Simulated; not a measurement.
C6H6F2 at 3 levels of theory: results, times and hardware

C6H6F2 (SMILES FC1(F)C=CC=CC1) has 14 atoms, and is taken here as neutral and with spin multiplicity 1. A run at the CCSD(T)/def2-SVP level (142 basis functions) needed 2.4 min, on 2 threads of an AMD EPYC (Zen 3). Every run below took under five minutes.

Neighbour distances: C–F 1.37 to 1.38 Å, C–C 1.35 to 1.52 Å, C–H 1.09 to 1.11 Å. Single points, run with an electronic-structure code. Each one ran with 2 threads of an AMD EPYC (Zen 3).

Method   Basis                       Energy (hartree)  Correlation energy (hartree)  Wall time  Notes
MP2      def2-TZVPP (332 functions)  −431.17353        −1.44902                      46 s       8 frozen orbitals
CCSD(T)  def2-SVP (142 functions)    −430.46715        −1.24529                      2.4 min    8 frozen orbitals

No ratio is drawn from the two times, since the runs differ in settings.

Another geometry was used too. Neighbour distances: C–F 1.38 Å, C–C 1.33 to 1.53 Å, C–H 1.08 to 1.09 Å. Single point, run with an electronic-structure code. Settings: def2-SVP (142 functions); no search from other starts. r²SCAN-D4 took 7.8 s on 2 threads of an AMD EPYC (Zen 3). Result: energy −431.36076 hartree, HOMO–LUMO gap 3.93 eV.

The CCSD(T)/def2-SVP run was launched with:
    dft run input.yaml --threads 2 --pin off --max-ram 5220MiB --events-out events.jsonl --progress --plain --runs-dir runs

Times are wall-clock times, each measured once on a shared host, where other jobs can slow it. The program was a development build of December 2026, and later builds may differ in speed. Unless noted, its times include a search for a lower state from other starts. Results belong to these settings; their convergence is not shown here.
